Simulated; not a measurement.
Timings for CHGeN: PBE, CCSDT(Q) and more

CHGeN has 4 atoms, and is taken here as neutral and with spin multiplicity 3, which need not be its ground state. A run at the CCSDT(Q)/cc-pVDZ level (60 basis functions) needed 80 s, on 1 thread of an Arm Neoverse V2. Every run below took under five minutes.

Neighbour distances: Ge–N 1.71 Å, Ge–C 1.76 Å, C–H 1.08 Å. Single points, run with an electronic-structure code. Settings: cc-pVDZ (60 functions). Each one ran with 1 thread of an Arm Neoverse V2.

Method            Energy (hartree)  Correlation energy (hartree)  Wall time  Notes
PBE               −2169.78333       –                             4.1 s      unrestricted
revPBE            −2170.03125       –                             4.0 s      unrestricted
r²SCAN            −2170.14676       –                             6.0 s      unrestricted
HF                −2168.05687       –                             4.7 s      unrestricted
B3LYP             −2170.24536       –                             3.4 s      unrestricted
PBE0              −2169.82594       –                             3.5 s      unrestricted
ωB97M-V           −2170.04153       –                             15 s       unrestricted
B2PLYP            −2169.68547       –                             11 s       16 frozen orbitals; unrestricted
RPA@PBE           −2168.54698       −0.59088                      7.0 s      16 frozen orbitals; unrestricted
SC-NEVPT2(10,10)  −2168.36512       –                             61 s       frozen core; restricted open-shell
CCSD(T)           −2168.40312       −0.34624                      10 s       16 frozen orbitals; unrestricted
CCSDT(Q)          −2168.41070       −0.35382                      80 s       16 frozen orbitals; unrestricted

No ratio to PBE is drawn for the higher levels, because of different settings or searches for a lower state. ⟨S²⟩ of the unrestricted determinant reaches 3.05, against 2.00 for a pure spin state. CCSDT(Q) lies 7.58 millihartree below CCSD(T). The T1 diagnostic reaches 0.088, so coupled cluster is less dependable here than usual.

The CCSDT(Q) run was launched with:
    dft run in.yaml --threads 1 --pin off --events-out ev --progress --plain --max-ram 2393MiB

Times are wall-clock times, each measured once on a host shared with other jobs, which makes it rough. The program was a development build of December 2026, and later builds may differ in speed. Unless noted, its times include a search for a lower state from other starts. The results hold for the settings shown, and need not be converged.
